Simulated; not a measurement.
# The cost of calculations on C3H11AlSe

C3H11AlSe (SMILES [CH3][Al-]([CH3])([CH3])[SeH2+]) has 16 atoms, and is taken here as neutral and with spin multiplicity 1. A run at the CCSD(T)/def2-SVP level (147 basis functions) needed 26 s, on 4 threads of an Arm Neoverse V2. Every run below took under a minute.

Neighbour distances: Al–Se 2.74 Å, Al–C 1.97 Å, Se–H 1.47 Å, C–H 1.09 to 1.10 Å. Single points, computed with an electronic-structure code. Each one ran with 4 threads of an Arm Neoverse V2.

| Method | Basis | Energy (hartree) | Correlation energy (hartree) | HOMO–LUMO gap (eV) | Dipole (D) | Wall time | Notes |
| --- | --- | --- | --- | --- | --- | --- | --- |
| BLYP-D4 | def2-TZVPP (337 functions) | −2764.97613 | – | 4.11 | – | 3.2 s |  |
| revPBE-D4 | def2-TZVPP (337 functions) | −2764.73983 | – | 4.17 | – | 3.3 s |  |
| B97M-V | def2-TZVPP (337 functions) | −2764.50925 | – | 4.66 | – | 16 s |  |
| r²SCAN-D4 | def2-TZVPP (337 functions) | −2764.88640 | – | 4.66 | 2.90 | 8.0 s | also forces |
| HSE06-D4 | def2-TZVPP (337 functions) | −2764.44341 | – | 5.57 | – | 7.0 s |  |
| PBE0-D4 | def2-TZVPP (337 functions) | −2764.45558 | – | 6.36 | – | 6.5 s |  |
| ωB97X-V | def2-TZVPP (337 functions) | −2764.70483 | – | 10.89 | – | 16 s |  |
| B2PLYP | def2-TZVPP (337 functions) | −2764.37818 | – | – | – | 12 s | 17 frozen orbitals |
| MP2 | def2-TZVPP (337 functions) | −2762.76241 | −0.92374 | – | – | 7.5 s | 17 frozen orbitals |
| RPA@PBE | def2-TZVPP (337 functions) | −2763.34118 | −1.56170 | – | – | 12 s | 17 frozen orbitals |
| CCSD(T) | def2-SVP (147 functions) | −2762.17963 | −0.85468 | – | – | 26 s | 17 frozen orbitals |

On like hardware and at like settings, B2PLYP/def2-TZVPP took about 3.8 times as long as BLYP-D4/def2-TZVPP, MP2/def2-TZVPP about 2.4 times and RPA@PBE/def2-TZVPP about 3.8 times. No ratio to BLYP-D4/def2-TZVPP is drawn for r²SCAN-D4/def2-TZVPP or CCSD(T)/def2-SVP, since the runs differ in settings.

The CCSD(T)/def2-SVP run was launched with `dft run in.yaml --threads 4 --pin off --events-out ev --progress --plain --max-ram 11315MiB`.

Times are wall-clock times, each measured once on a shared host, where other jobs can slow it. The program was a development build of December 2026, and later builds may differ in speed. Unless noted, its times include a search for a lower state from other starts. Results belong to these settings; their convergence is not shown here.
